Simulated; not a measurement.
# AlPH3F3: results and run times by method

AlPH3F3 has 8 atoms, and is taken here with a charge of +1 and with spin multiplicity 2. A run at the PBE0-D4/def2-TZVP level (185 basis functions) took 9.0 s, on 4 threads of an Intel Xeon at 2.5 GHz, building on an earlier run.

Neighbour distances: Al–P 2.51 Å, P–F 1.58 Å, Al–H 1.60 Å. Single points, computed with an electronic-structure code. Settings: def2-TZVP (185 functions); unrestricted; no search from other starts; started from an earlier run. Hardware for each run: 4 threads of an Intel Xeon at 2.5 GHz.

| Method | Energy (hartree) | Wall time |
| --- | --- | --- |
| PBE-D4 | −884.39568 | 4.0 s |
| r²SCAN-D4 | −884.79357 | 8.5 s |
| PBE0-D4 | −884.43137 | 9.0 s |

No ratio to PBE-D4 is drawn for r²SCAN-D4 or PBE0-D4, because of a start from an earlier run.

The PBE0-D4 run was launched with `dft run in.yaml --threads 4 --pin off --events-out ev --progress --plain --max-ram 3916MiB`.

Times are wall-clock times, each measured once on a shared host, where other jobs can slow it. The times of the program are those of a development build of December 2026. Results belong to these settings; their convergence is not shown here.
